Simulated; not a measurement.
# LiHf7O15: results and run times by method

The system is a supercell of composition LiHf7O15 with a charge of +1 per cell. A run at the HSE06 level (23 atoms, 1×1×1 shifted k mesh) needed 1.9 min, on 8 threads of an AMD EPYC 7R43 (Zen 3), building on an earlier run. Every run below took under five minutes.

Cell: 23 atoms, edges of 7.471, 6.784 and 7.336 Å, angles of 63.8°, 65.7° and 61.7°, 12.35 Å³ per atom. Single points with forces, computed with an electronic-structure code. Settings: a 1×1×1 shifted k mesh; spin-polarised; total moment held. Each run used 8 threads of an AMD EPYC 7R43 (Zen 3).
- PBE (plane waves to 550 eV with PAW (an earlier set)): 13 s; gap 0.42 eV, largest force 0.021 eV/Å, net moment 2.00 μB
- r²SCAN (plane waves to 500 eV with PAW (an earlier set)): 19 s; gap 0.62 eV, largest force 0.570 eV/Å, net moment 2.00 μB
- HSE06 (plane waves to 420 eV with PAW (an earlier set); started from an earlier run; also populations, field gradients and analysis of states): 1.9 min; gap 1.55 eV, largest force 1.684 eV/Å, net moment 2.00 μB

No ratio to PBE is drawn for r²SCAN or HSE06, since the runs differ in settings. At one k point in this cell, the results of HSE06 may be off.

The HSE06 run was launched with `dft run input.yaml --threads 8 --pin off --max-ram 18841MiB --backend cpu --events-out ev --progress --plain --runs-dir out`.

Times are wall-clock times, each measured once on a host shared with other jobs, which makes it rough. The program was a development build of December 2026, and later builds may differ in speed. With spin, its times can include a search for a lower state. Gaps lie between the cell's highest filled and lowest empty level on the k mesh. The 1×1×1 mesh is coarse, and a denser one would cost more. The results hold for the settings shown, and need not be converged.
